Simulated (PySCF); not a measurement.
Timings for TmH6O3: revPBE and TPSS

TmH6O3 has 10 atoms, and is taken here with a charge of +2 and with spin multiplicity 1. A run at the TPSS level (103 basis functions) took 13 s in PySCF, on 2 threads of an Intel Xeon Platinum 8488C (Sapphire Rapids), building on an earlier run.

Neighbour distances: Tm–O 2.41 Å, O–H 0.97 Å. Single points with forces, run with PySCF 2.14.0. Settings: Tm lcecp-0-SVP with ECP59, O def2-SVP, H def2-SVP (103 functions); density fitting; 13 f electrons in the core, outside the multiplicity; started from an earlier run. Each run used 2 threads of an Intel Xeon Platinum 8488C (Sapphire Rapids).

Method  Energy (hartree)  HOMO–LUMO gap (eV)  Wall time
revPBE  −261.09504        6.32                7.8 s
TPSS    −261.15081        6.70                13 s

No ratio is drawn from the two times, because of a start from an earlier run.

The TPSS run was launched with:
    OMP_NUM_THREADS=2 python run.py

Each time is the wall time of a single run on a host shared with other jobs, which makes it rough. The results hold for the settings shown, and need not be converged.
